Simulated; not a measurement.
# The cost of calculations on GeSi2H5F2

GeSi2H5F2 (SMILES F[SiH2][SiH2][GeH+][F]) has 10 atoms, and is taken here with a charge of +1 and with spin multiplicity 1. A run at the r²SCAN-D4/def2-SVP level (121 basis functions) finished in 2.9 s, on 2 threads of an Arm Neoverse V2. Every run below took under ten seconds.

Neighbour distances include: Ge–Si 2.72 Å, Ge–F 1.78 Å, Si–Si 2.40 Å, Si–F 1.63 Å. Single points, computed with an electronic-structure code. Each one ran with 2 threads of an Arm Neoverse V2.

| Method | Basis | Energy (hartree) | HOMO–LUMO gap (eV) | Wall time | Notes |
| --- | --- | --- | --- | --- | --- |
| r²SCAN-D4 | def2-SVP (121 functions) | −2857.68893 | 3.74 | 2.9 s | no search from other starts |
| HF | STO-3G (51 functions) | −2821.74895 | – | 0.30 s |  |

No cost ratio is given, since the runs differ in settings.

The r²SCAN-D4/def2-SVP run was launched with `dft run input.yaml --threads 2 --pin off --max-ram 4350MiB --events-out events.jsonl --progress --plain --runs-dir runs`.

Times are wall-clock times, each measured once on a host shared with other jobs, which makes it rough. The program was a development build of December 2026, and later builds may differ in speed. Unless noted, its times include a search for a lower state from other starts. Results belong to these settings; their convergence is not shown here.
